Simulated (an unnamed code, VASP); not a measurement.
# SnI2: results and run times by method

The system is a crystal of composition SnI2. A relaxation of cell and atoms at the r²SCAN+rVV10 level (6 atoms, 4×4×4 k mesh) finished in 2.5 h in VASP, with 1 MPI rank on an Intel Xeon (Emerald Rapids).

Starting cell: 6 atoms, space group I4_1/amd, edges of 6.269, 6.269 and 7.722 Å, angles of 113.9°, 113.9° and 90°, 41.42 Å³ per atom. Relaxation of cell and atoms, run with VASP 6.6.1. Settings: plane waves to 550 eV with PAW (I, Sn_d); a 4×4×4 k mesh; no spin polarisation. r²SCAN+rVV10 took 2.5 h with 1 MPI rank on an Intel Xeon (Emerald Rapids). Result: relaxed volume 41.41 Å³/atom, gap 1.31 eV.

The time of r²SCAN+rVV10 includes a first relaxation with PBE, which took 31 min.

Starting cell: 6 atoms, space group P1, edges of 6.254, 6.213 and 7.743 Å, angles of 113.1°, 114° and 90.1°, 41.36 Å³ per atom. Relaxation of cell and atoms, run with the unnamed code. Further output: fields on a grid. Settings: plane waves to 420 eV with PAW; a 4×4×4 k mesh; no spin polarisation; PBEsol. Result: relaxed volume 41.38 Å³/atom, gap 1.09 eV.

Each step of the r²SCAN+rVV10 run was launched with `mpirun -np 1 vasp_std > vasp.out`.

Times are wall-clock times, each measured once on a host shared with other jobs, which makes it rough. Gaps are read on the k mesh, which can miss the band edges. The results hold for the settings shown, and need not be converged.
